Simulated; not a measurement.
# Timings for C3H12BPSi: HF and r²SCAN

C3H12BPSi (SMILES [BH3-][PH+]1CCC1[SiH3]) has 18 atoms, and is taken here as neutral and with spin multiplicity 1. A run at the r²SCAN-D4/def2-SVP level (152 basis functions) took 2.4 s, on 4 threads of an Arm Neoverse V1. Every run below took under ten seconds.

Neighbour distances include: C–P 1.85 to 1.86 Å, Si–C 1.90 Å, B–P 1.91 Å, C–C 1.54 Å. Single points, computed with an electronic-structure code. Each one ran with 4 threads of an Arm Neoverse V1.

| Method | Basis | Energy (hartree) | Wall time | Notes |
| --- | --- | --- | --- | --- |
| r²SCAN-D4 | def2-SVP (152 functions) | −776.74692 | 2.4 s | no search from other starts |
| HF | STO-3G (50 functions) | −766.10281 | 0.20 s |  |

No cost ratio is given, since the runs differ in settings.

The r²SCAN-D4/def2-SVP run was launched with `dft run input.yaml --threads 4 --pin off --max-ram 7830MiB --events-out events.jsonl --progress --plain --runs-dir runs`.

Each time is the wall time of a single run on a shared host, where other jobs can slow it. The times of the program are those of a development build of December 2026. Unless noted, its times include a search for a lower state from other starts. The results hold for the settings shown, and need not be converged.
